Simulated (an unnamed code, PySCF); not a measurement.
# The cost of calculations on C4H4F3NO

C4H4F3NO (SMILES C=C(C=N)OC(F)(F)F) has 13 atoms, and is taken here as neutral and with spin multiplicity 1.

Neighbour distances include: C–F 1.33 to 1.34 Å, C–O 1.32 to 1.41 Å, C–N 1.25 Å, C–C 1.33 to 1.48 Å. Single points, computed with the unnamed code. Each one ran with 4 threads of an Arm Neoverse V1.
- r²SCAN-D4 (def2-SVP, 146 functions; no search from other starts): 2.0 s; energy −583.58447 hartree
- HF (STO-3G, 49 functions): 0.22 s; energy −573.57799 hartree

No cost ratio is given, since the runs differ in settings.

Another geometry was used too. Neighbour distances include: C–F 1.33 to 1.34 Å, C–O 1.32 to 1.41 Å, C–N 1.26 Å, C–C 1.33 to 1.46 Å. NMR calculation with field gradients and fields on a grid, computed with PySCF 2.14.0 (with in-house routines). Settings: cc-pVDZ (146 functions); density fitting; ωB97X. Result: mean C shielding 67.8 ppm, mean H shielding 24.14 ppm, HOMO–LUMO gap 10.57 eV.

The r²SCAN-D4/def2-SVP run was launched with `dft run input.yaml --threads 4 --pin off --max-ram 7830MiB --events-out events.jsonl --progress --plain --runs-dir runs`.

Each time is the wall time of a single run on a shared host, where other jobs can slow it. The times of the unnamed code are those of a development build of December 2026. Unless noted, its times include a search for a lower state from other starts. Results belong to these settings; their convergence is not shown here.
